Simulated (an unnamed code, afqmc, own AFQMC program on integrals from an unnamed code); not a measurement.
# CH4Cl at 15 levels of theory: results, times and hardware

CH4Cl has 6 atoms, and is taken here as neutral and with spin multiplicity 2.

Neighbour distances: Cl–H 1.56 Å, C–H 1.09 to 1.25 Å. The geometry need not be a minimum. Single points, run with the unnamed code.

| Method | Basis | Energy (hartree) | Correlation energy (hartree) | Dipole (D) | Wall time | Hardware | Notes |
| --- | --- | --- | --- | --- | --- | --- | --- |
| PBE | cc-pVDZ (52 functions) | −500.39641 | – | – | 2.4 s | 1 thread, AMD EPYC 7R13 (Zen 3) | unrestricted |
| revPBE | cc-pVDZ (52 functions) | −500.55521 | – | – | 2.5 s | 1 thread, AMD EPYC 7R13 (Zen 3) | unrestricted |
| r²SCAN | cc-pVDZ (52 functions) | −500.59155 | – | 2.58 | 7.0 s | 1 thread, AMD EPYC 7R13 (Zen 3) | unrestricted; also forces |
| HF | cc-pVDZ (52 functions) | −499.63516 | – | – | 0.39 s | 1 thread, AMD EPYC 7R13 (Zen 3) | unrestricted |
| B3LYP | cc-pVDZ (52 functions) | −500.66871 | – | – | 1.4 s | 1 thread, AMD EPYC 7R13 (Zen 3) | unrestricted |
| PBE0 | cc-pVDZ (52 functions) | −500.44406 | – | 2.45 | 1.7 s | 1 thread, AMD EPYC 7R13 (Zen 3) | unrestricted; also forces |
| ωB97M-V | cc-pVDZ (52 functions) | −500.57902 | – | 2.31 | 5.5 s | 1 thread, AMD EPYC 7R13 (Zen 3) | unrestricted; also forces |
| B2PLYP | cc-pVDZ (52 functions) | −500.44476 | – | – | 1.5 s | 1 thread, AMD EPYC 7R13 (Zen 3) | 6 frozen orbitals; unrestricted |
| RPA@PBE | cc-pVDZ (52 functions) | −500.12512 | −0.50749 | – | 3.6 s | 1 thread, AMD EPYC 7R13 (Zen 3) | 6 frozen orbitals; unrestricted |
| MRCISD+Q(3,3) | cc-pVDZ (52 functions) | −499.96552 | – | – | 5.5 s | 1 × NVIDIA H100 + 2 threads, AMD EPYC 7R13 (Zen 3) | frozen core; restricted open-shell |
| CCSD(T) | cc-pVDZ (52 functions) | −499.96781 | −0.33266 | – | 8.0 s | 1 thread, AMD EPYC 7R13 (Zen 3) | 6 frozen orbitals; unrestricted; also forces |
| CCSD(T) | def2-QZVPP (247 functions) | −500.13324 | −0.46213 | – | 8.0 s | 1 × NVIDIA H100 + 1 thread, AMD EPYC 7R13 (Zen 3) | 6 frozen orbitals; unrestricted |
| CCSDT(Q) | cc-pVDZ (52 functions) | −499.96903 | −0.33388 | – | 6.0 s | 1 × NVIDIA H100 + 2 threads, AMD EPYC 7R13 (Zen 3) | 6 frozen orbitals; unrestricted |

No ratio to PBE/cc-pVDZ is drawn for the higher levels, because of different hardware or settings or searches for a lower state. CCSDT(Q)/cc-pVDZ lies 1.22 millihartree below CCSD(T)/cc-pVDZ.

The geometry is the same as above. Single point, run with afqmc (an in-house AFQMC program). Settings: cc-pVTZ (120 functions); unrestricted; 15 correlated electrons; integrals made beforehand. AFQMC/CISD (phaseless, with the CISD trial state; statistical error 0.21 millihartree) on one NVIDIA H100 GPU and 2 threads of an AMD EPYC 7R13 (Zen 3). Result: energy −500.09596 hartree.

Another geometry was used too. Neighbour distances: Cl–H 1.31 Å, C–H 1.08 Å. No bond of normal length joins HCl and CH3, which come within 2.00 Å. Single points, computed with the unnamed code. Settings: unrestricted. Hardware for each run: 2 threads of an Arm Neoverse V1.

| Method | Basis | Energy (hartree) | Correlation energy (hartree) | Wall time | Notes |
| --- | --- | --- | --- | --- | --- |
| PBE-D4 | def2-TZVPP (129 functions) | −500.42451 | – | 1.5 s |  |
| MP2 | def2-QZVPP (247 functions) | −500.08781 | −0.39790 | 6.0 s | 6 frozen orbitals |

The AFQMC/CISD/cc-pVTZ run was launched with `afqmc ham --method phaseless --trial cisd --walkers 600 --populations 10 --least-time 60 --time-step 0.005 --steps-per-block 50 --equilibration-blocks 28 --max-blocks 4000 --target-error 0.00023 --factor-cut 1e-05 --start spin_pure --seed 1321 --release-times 0.24,0.51,0.99,1.5 --release-step 0.03 --release-every 4 --taylor-order 6`.

Times are wall-clock times, each measured once on a shared host, where other jobs can slow it. Other jobs may have used the GPU too. The unnamed code was a development build of December 2026, and later builds may differ in speed. Unless noted, its times include a search for a lower state from other starts. Results belong to these settings; their convergence is not shown here.
